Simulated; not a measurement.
# How long does CCSD(T) take for C2H10Al2Si?

C2H10Al2Si (SMILES C[CH]([SiH3])[AlH][AlH2]) has 15 atoms, and is taken here as neutral and with spin multiplicity 1. A run at the CCSD(T)/def2-TZVPP level (328 basis functions) took 16 min, on 4 threads of an Arm Neoverse V2.

Neighbour distances include: Al–Al 2.59 Å, Si–C 1.87 Å, Al–C 1.97 Å, C–C 1.54 Å. Single points, run with an electronic-structure code. Hardware for each run: 4 threads of an Arm Neoverse V2.

| Method | Basis | Energy (hartree) | Correlation energy (hartree) | HOMO–LUMO gap (eV) | Dipole (D) | Wall time | Notes |
| --- | --- | --- | --- | --- | --- | --- | --- |
| PBE-D4 | def2-TZVPP (328 functions) | −856.05009 | – | 2.90 | 1.11 | 3.6 s | also forces |
| r²SCAN-D4 | def2-TZVPP (328 functions) | −856.45822 | – | 3.34 | 1.12 | 6.5 s | also forces |
| B3LYP-D4 | def2-TZVPP (328 functions) | −856.69286 | – | 4.32 | 1.09 | 7.0 s | also forces |
| PBE0-D4 | def2-TZVPP (328 functions) | −856.14701 | – | 4.66 | – | 4.4 s |  |
| ωB97X-V | def2-TZVPP (328 functions) | −856.44887 | – | 8.74 | – | 12 s |  |
| B2PLYP | def2-TZVPP (328 functions) | −856.15173 | – | – | – | 8.0 s | 17 frozen orbitals |
| MP2 | def2-QZVPP (624 functions) | −855.05805 | −0.68314 | – | – | 36 s | 17 frozen orbitals |
| CCSD(T) | def2-TZVPP (328 functions) | −855.09102 | −0.74291 | – | – | 16 min | 17 frozen orbitals |

With matching settings and hardware, r²SCAN-D4/def2-TZVPP took about 1.8 times as long as PBE-D4/def2-TZVPP, and B3LYP-D4/def2-TZVPP about 2.0 times. No ratio to PBE-D4/def2-TZVPP is drawn for the other higher levels, since the runs differ in settings.

The CCSD(T)/def2-TZVPP run was launched with `dft run in.yaml --threads 4 --pin off --events-out ev --progress --plain --max-ram 10444MiB`.

Each time is the wall time of a single run on a host shared with other jobs, which makes it rough. The program was a development build of December 2026, and later builds may differ in speed. Unless noted, its times include a search for a lower state from other starts. Results belong to these settings; their convergence is not shown here.
